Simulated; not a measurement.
What PBE and r²SCAN cost for GdPd2In

The system is a crystal of composition GdPd2In. A relaxation of cell and atoms at the r²SCAN level (4 atoms, 12×12×12 k mesh) took 3.8 min, on 1 thread of an Intel Xeon Platinum 8488C (Sapphire Rapids). Every run below took under five minutes.

Starting cell: 4 atoms, space group Fm-3m, edges of 4.848 Å, angles of 60°, 20.14 Å³ per atom. Relaxations of cell and atoms, computed with an electronic-structure code. Further output: populations. Settings: a 12×12×12 k mesh; spin-polarised.

Method  Basis        Relaxed volume (Å³/atom)  Gap (eV)  Net moment (μB)  Wall time  Hardware
PBE     PAW, 420 eV  20.10                     none      7.18             2.9 min    1 thread, Arm Neoverse V1
r²SCAN  PAW, 500 eV  19.61                     none      7.30             3.8 min    1 thread, Intel Xeon Platinum 8488C (Sapphire Rapids)

No cost ratio is given, since the runs differ in hardware and settings.

The r²SCAN run was launched with:
    dft run input.yaml --threads 1 --pin off --max-ram 2560MiB --backend cpu --events-out ev --progress --plain --runs-dir out

Each time is the wall time of a single run on a host shared with other jobs, which makes it rough. The program was a development build of December 2026, and later builds may differ in speed. With spin, its times can include a search for a lower state. Some runs may not have reached the lowest state. Results belong to these settings; their convergence is not shown here.
